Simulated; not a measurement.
# What PBE and CCSD(T) cost for InH2Se

InH2Se (SMILES [Se-][InH2]) has 4 atoms, and is taken here with a charge of −1 and with spin multiplicity 1. A run at the CCSD(T)/def2-TZVPPD level (147 basis functions) took 11 s, on 2 threads of an Arm Neoverse V2. Every run below took under a minute.

Neighbour distances: In–Se 2.41 Å, In–H 1.77 Å. Single points, computed with an electronic-structure code. Settings: def2-TZVPPD (147 functions); core potential. Each one ran with 2 threads of an Arm Neoverse V2.

| Method | Energy (hartree) | Correlation energy (hartree) | HOMO–LUMO gap (eV) | Wall time | Notes |
| --- | --- | --- | --- | --- | --- |
| PBE-D4 | −2592.60906 | – | – | 1.4 s |  |
| r²SCAN-D4 | −2593.02986 | – | – | 3.0 s |  |
| B3LYP-D4 | −2593.08392 | – | – | 2.2 s |  |
| PBE0-D4 | −2592.68570 | – | 3.74 | 2.0 s |  |
| ωB97M-V | −2592.77449 | – | – | 7.5 s |  |
| CCSD(T) | −2590.88562 | −0.60374 | – | 11 s | 13 frozen orbitals |

With matching settings and hardware, r²SCAN-D4 took about 2.2 times as long as PBE-D4, ωB97M-V about 5.6 times and CCSD(T) about 7.8 times.

The CCSD(T) run was launched with `dft run in.yaml --threads 2 --pin off --events-out ev --progress --plain --max-ram 4352MiB`.

Times are wall-clock times, each measured once on a shared host, where other jobs can slow it. The program was a development build of December 2026, and later builds may differ in speed. Unless noted, its times include a search for a lower state from other starts. Results belong to these settings; their convergence is not shown here.
